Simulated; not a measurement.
# FeZn at 2 levels of theory: results, times and hardware

The system is a crystal of composition FeZn. A relaxation of cell and atoms at the r²SCAN level (2 atoms, 6×6×6 k mesh) needed 25 s, on 1 thread of an Arm Neoverse V1.

Starting cell: 2 atoms, space group Fm-3m, edges of 3.292 Å, angles of 60°, 12.61 Å³ per atom. Relaxations of cell and atoms, run with an electronic-structure code. Further output: populations. Settings: a 6×6×6 k mesh; spin-polarised.
- PBE (plane waves to 420 eV with PAW): 9.9 s on 1 thread of an Intel Xeon Platinum 8375C (Ice Lake); relaxed volume 14.90 Å³/atom, no gap, net moment 2.48 μB
- r²SCAN (plane waves to 500 eV with PAW): 25 s on 1 thread of an Arm Neoverse V1; relaxed volume 14.64 Å³/atom, no gap, net moment 2.48 μB

No ratio is drawn from the two times, since the runs differ in hardware and settings.

The r²SCAN run was launched with `dft run input.yaml --threads 1 --pin off --max-ram 2560MiB --backend cpu --events-out ev --progress --plain --runs-dir out`.

Times are wall-clock times, each measured once on a shared host, where other jobs can slow it. The times of the program are those of a development build of December 2026. Some runs may not have reached the lowest state. Results belong to these settings; their convergence is not shown here.
